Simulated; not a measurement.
C3H5F3O at 11 levels of theory: results, times and hardware

C3H5F3O (SMILES OC(F)(CF)CF) has 12 atoms, and is taken here as neutral and with spin multiplicity 1. A run at the CCSD(T)/def2-TZVPP level (287 basis functions) needed 8.4 min, on 4 threads of an Arm Neoverse V2. Every run below took under ten minutes.

Neighbour distances include: C–F 1.38 to 1.39 Å, C–O 1.37 Å, C–C 1.51 to 1.52 Å, O–H 0.97 Å. Single points, computed with an electronic-structure code. Hardware for each run: 4 threads of an Arm Neoverse V2.

Method     Basis                       Energy (hartree)  Correlation energy (hartree)  HOMO–LUMO gap (eV)  Dipole (D)  Wall time  Notes
BLYP-D4    def2-TZVPP (287 functions)  −492.21359        –                             7.36                –           2.2 s
revPBE-D4  def2-TZVPP (287 functions)  −492.14932        –                             7.43                –           2.1 s
B97M-V     def2-TZVPP (287 functions)  −492.15831        –                             8.25                –           9.5 s
r²SCAN-D4  def2-TZVPP (287 functions)  −492.06319        –                             8.26                1.85        4.8 s      also forces
HSE06-D4   def2-TZVPP (287 functions)  −491.76968        –                             9.36                –           3.3 s
PBE0-D4    def2-TZVPP (287 functions)  −491.79211        –                             10.15               –           3.2 s
ωB97X-V    def2-TZVPP (287 functions)  −492.13470        –                             14.75               –           8.0 s
PBE-QIDH   def2-TZVPP (287 functions)  −491.72346        –                             –                   –           6.5 s      7 frozen orbitals
MP2        def2-QZVPP (549 functions)  −491.53037        −1.60802                      –                   –           29 s       7 frozen orbitals
RPA@PBE    def2-TZVPP (287 functions)  −492.09986        −2.28229                      –                   –           6.5 s      7 frozen orbitals
CCSD(T)    def2-TZVPP (287 functions)  −491.46214        −1.56121                      –                   –           8.4 min    7 frozen orbitals

On like hardware and at like settings, PBE-QIDH/def2-TZVPP took about 3.0 times as long as BLYP-D4/def2-TZVPP, RPA@PBE/def2-TZVPP about 3.0 times and CCSD(T)/def2-TZVPP about 230 times. No ratio to BLYP-D4/def2-TZVPP is drawn for r²SCAN-D4/def2-TZVPP or MP2/def2-QZVPP, since the runs differ in settings.

The CCSD(T)/def2-TZVPP run was launched with:
    dft run in.yaml --threads 4 --pin off --events-out ev --progress --plain --max-ram 11315MiB

Times are wall-clock times, each measured once on a host shared with other jobs, which makes it rough. The times of the program are those of a development build of December 2026. Unless noted, its times include a search for a lower state from other starts. Results belong to these settings; their convergence is not shown here.
